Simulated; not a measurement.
# How long does r²SCAN take for C3H5Cl3Si?

C3H5Cl3Si (SMILES CC(Cl)=C[SiH](Cl)Cl) has 12 atoms, and is taken here as neutral and with spin multiplicity 1. A run at the r²SCAN-D4/def2-SVP level (139 basis functions) finished in 3.9 s, on 2 threads of an Arm Neoverse V1.

Neighbour distances include: Si–Cl 2.01 to 2.02 Å, C–Cl 1.74 Å, Si–C 1.88 Å, C–C 1.33 to 1.49 Å. Single points, run with an electronic-structure code. Hardware for each run: 2 threads of an Arm Neoverse V1.

| Method | Basis | Energy (hartree) | HOMO–LUMO gap (eV) | Wall time | Notes |
| --- | --- | --- | --- | --- | --- |
| r²SCAN-D4 | def2-SVP (139 functions) | −1786.72469 | 5.03 | 3.9 s | no search from other starts |
| HF | STO-3G (56 functions) | −1764.56365 | – | 0.47 s |  |

No cost ratio is given, since the runs differ in settings.

The r²SCAN-D4/def2-SVP run was launched with `dft run input.yaml --threads 2 --pin off --max-ram 6090MiB --events-out events.jsonl --progress --plain --runs-dir runs`.

Each time is the wall time of a single run on a shared host, where other jobs can slow it. The program was a development build of December 2026, and later builds may differ in speed. Unless noted, its times include a search for a lower state from other starts. Results belong to these settings; their convergence is not shown here.
